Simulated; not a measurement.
C6H6N2O: results and run times by method

C6H6N2O (SMILES N#CC1(C#N)CCCO1) has 15 atoms, and is taken here as neutral and with spin multiplicity 1. A run at the r²SCAN-D4/def2-SVP level (156 basis functions) took 6.3 s, on 2 threads of an Intel Xeon at 2.5 GHz (Skylake/Cascade Lake). Every run below took under ten seconds.

Neighbour distances: C–O 1.42 Å, C–N 1.14 Å, C–C 1.46 to 1.55 Å, C–H 1.09 to 1.10 Å. Single points, computed with an electronic-structure code. Each run used 2 threads of an Intel Xeon at 2.5 GHz (Skylake/Cascade Lake).

Method     Basis                     Energy (hartree)  HOMO–LUMO gap (eV)  Wall time  Notes
r²SCAN-D4  def2-SVP (156 functions)  −416.36093        5.82                6.3 s      no search from other starts
HF         STO-3G (51 functions)     −409.22461        –                   1.3 s

No ratio is drawn from the two times, since the runs differ in settings.

The r²SCAN-D4/def2-SVP run was launched with:
    dft run input.yaml --threads 2 --pin off --max-ram 5220MiB --events-out events.jsonl --progress --plain --runs-dir runs

Each time is the wall time of a single run on a shared host, where other jobs can slow it. The times of the program are those of a development build of December 2026. Unless noted, its times include a search for a lower state from other starts. Results belong to these settings; their convergence is not shown here.
